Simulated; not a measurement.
# C6H14O: results and run times by method

C6H14O (SMILES CC(C)CC(C)O) has 21 atoms, and is taken here as neutral and with spin multiplicity 1. A run at the CCSD(T)/def2-TZVPP level (413 basis functions) took 21 s, on one NVIDIA H100 GPU and 2 threads of an AMD EPYC 7R13 (Zen 3). Every run below took under a minute.

Neighbour distances: C–O 1.42 Å, C–C 1.52 to 1.53 Å, O–H 0.96 Å, C–H 1.09 to 1.10 Å. Single points, computed with an electronic-structure code. Each run used one NVIDIA H100 GPU and 2 threads of an AMD EPYC 7R13 (Zen 3).

| Method | Basis | Energy (hartree) | Correlation energy (hartree) | HOMO–LUMO gap (eV) | Dipole (D) | Wall time | Notes |
| --- | --- | --- | --- | --- | --- | --- | --- |
| BLYP-D4 | def2-TZVPP (413 functions) | −312.28774 | – | 6.14 | – | 7.5 s |  |
| revPBE-D4 | def2-TZVPP (413 functions) | −312.36590 | – | 6.24 | – | 7.5 s |  |
| B97M-V | def2-TZVPP (413 functions) | −312.40632 | – | 6.93 | – | 11 s |  |
| r²SCAN-D4 | def2-TZVPP (413 functions) | −312.23535 | – | 7.29 | 1.41 | 11 s | also forces |
| BHLYP-D4 | def2-TZVPP (413 functions) | −312.24386 | – | 10.87 | – | 11 s |  |
| HSE06-D4 | def2-TZVPP (413 functions) | −312.03821 | – | 7.91 | – | 13 s |  |
| PBE0-D4 | def2-TZVPP (413 functions) | −312.05805 | – | 8.69 | – | 12 s |  |
| PBE-QIDH | def2-TZVPP (413 functions) | −312.00814 | – | – | – | 12 s | 7 frozen orbitals |
| MP2 | def2-QZVPP (819 functions) | −311.74822 | −1.38736 | – | – | 15 s | 7 frozen orbitals |
| RPA@PBE | def2-TZVPP (413 functions) | −312.43268 | −2.15419 | – | – | 9.0 s | 7 frozen orbitals |
| CCSD(T) | def2-TZVPP (413 functions) | −311.76943 | −1.42328 | – | – | 21 s | 7 frozen orbitals |

No ratio to BLYP-D4/def2-TZVPP is drawn for the higher levels, because of different settings or a GPU on a shared host. A busy host probably lengthened several of these runs.

The CCSD(T)/def2-TZVPP run was launched with `dft run in.yaml --threads 2 --pin off --events-out ev --progress --plain --max-ram 32768MiB --backend cuda --devices 0, --max-vram 18GiB`.

Each time is the wall time of a single run on a host shared with other jobs, which makes it rough. Other jobs may have used the GPU too. The times of the program are those of a development build of December 2026. Unless noted, its times include a search for a lower state from other starts. The results hold for the settings shown, and need not be converged.
